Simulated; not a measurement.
Timings for C2H6BeFSi: HF and r²SCAN

C2H6BeFSi has 11 atoms, and is taken here with a charge of +1 and with spin multiplicity 1. A run at the r²SCAN-D4/def2-SVP level (99 basis functions) took 0.82 s, on 2 threads of an Intel Xeon 6975P-C (Granite Rapids). Every run below took under ten seconds.

Neighbour distances include: Be–Si 2.21 Å, Be–F 1.35 Å, C–C 1.34 Å, Si–H 1.47 Å. No bond of normal length joins C2H4 and BeSiH2F, which come within 2.47 Å. Single points, run with an electronic-structure code. Each one ran with 2 threads of an Intel Xeon 6975P-C (Granite Rapids).

Method     Basis                    Energy (hartree)  Wall time  Notes
r²SCAN-D4  def2-SVP (99 functions)  −483.27907        0.82 s     no search from other starts
HF         STO-3G (35 functions)    −476.23847        0.16 s

No ratio is drawn from the two times, since the runs differ in settings.

The r²SCAN-D4/def2-SVP run was launched with:
    dft run input.yaml --threads 2 --pin off --max-ram 4350MiB --events-out events.jsonl --progress --plain --runs-dir runs

Times are wall-clock times, each measured once on a host shared with other jobs, which makes it rough. The times of the program are those of a development build of December 2026. Unless noted, its times include a search for a lower state from other starts. The results hold for the settings shown, and need not be converged.
